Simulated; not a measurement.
# TiZnO3 at 2 levels of theory: results, times and hardware

The system is a crystal of composition TiZnO3. A run at the r²SCAN level (5 atoms, 6×6×6 k mesh) took 2.1 s, on 2 threads of an AMD EPYC 7R13 (Zen 3). Every run below took under ten seconds.

Cell: 5 atoms, space group Pm-3m, edges of 3.803 Å, angles of 90°, 11.00 Å³ per atom. Single points with forces, stress and bands on a path, computed with an electronic-structure code. Settings: a 6×6×6 k mesh; no spin polarisation. Each run used 2 threads of an AMD EPYC 7R13 (Zen 3).

| Method | Basis | Gap (eV) | Pressure (GPa) | Wall time | Notes |
| --- | --- | --- | --- | --- | --- |
| PBE | PAW, 420 eV | none | 5.5 | 1.4 s | also fields on a grid |
| r²SCAN | PAW, 500 eV | none | 0.0 | 2.1 s |  |

No cost ratio is given, since the runs differ in settings.

Starting cell: 5 atoms, space group Pm-3m, edges of 3.840 Å, angles of 90°, 11.32 Å³ per atom. Relaxation of cell and atoms, computed with an electronic-structure code. Settings: plane waves to 500 eV with PAW; a 6×6×6 k mesh; no spin polarisation. r²SCAN took 7.0 s on 2 threads of an AMD EPYC 7R13 (Zen 3). Result: relaxed volume 11.00 Å³/atom, no gap.

The r²SCAN (single point) run was launched with `dft run input.yaml --threads 2 --pin off --max-ram 20275MiB --backend cpu --events-out ev --progress --plain --runs-dir out`.

Each time is the wall time of a single run on a shared host, where other jobs can slow it. The program was a development build of December 2026, and later builds may differ in speed. Results belong to these settings; their convergence is not shown here.
